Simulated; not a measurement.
# Timings for C8H11In: PBE, PBE0 and more

C8H11In has 20 atoms, and is taken here with a charge of +1 and with spin multiplicity 2. A run at the PBE0-D4/def2-TZVP level (364 basis functions) finished in 7.0 min, on 4 threads of an Arm Neoverse V2. Every run below took under ten minutes.

Neighbour distances: In–C 2.18 to 2.19 Å, C–C 1.40 to 1.41 Å, C–H 1.10 to 1.11 Å. Single points, run with an electronic-structure code. Settings: def2-TZVP (364 functions); unrestricted; no search from other starts; core potential. Each run used 4 threads of an Arm Neoverse V2.
- PBE-D4 (started from an earlier run): 1.7 min; energy −500.99057 hartree
- revPBE-D4 (started from an earlier run): 1.7 min; energy −501.41224 hartree
- PBE0-D4: 7.0 min; energy −501.01378 hartree

No ratio to PBE-D4 is drawn for PBE0-D4, since the runs differ in settings.

The PBE0-D4 run was launched with `dft run in.yaml --threads 4 --pin off --events-out ev --progress --plain --max-ram 6963MiB`.

Times are wall-clock times, each measured once on a shared host, where other jobs can slow it. The times of the program are those of a development build of December 2026. Results belong to these settings; their convergence is not shown here.
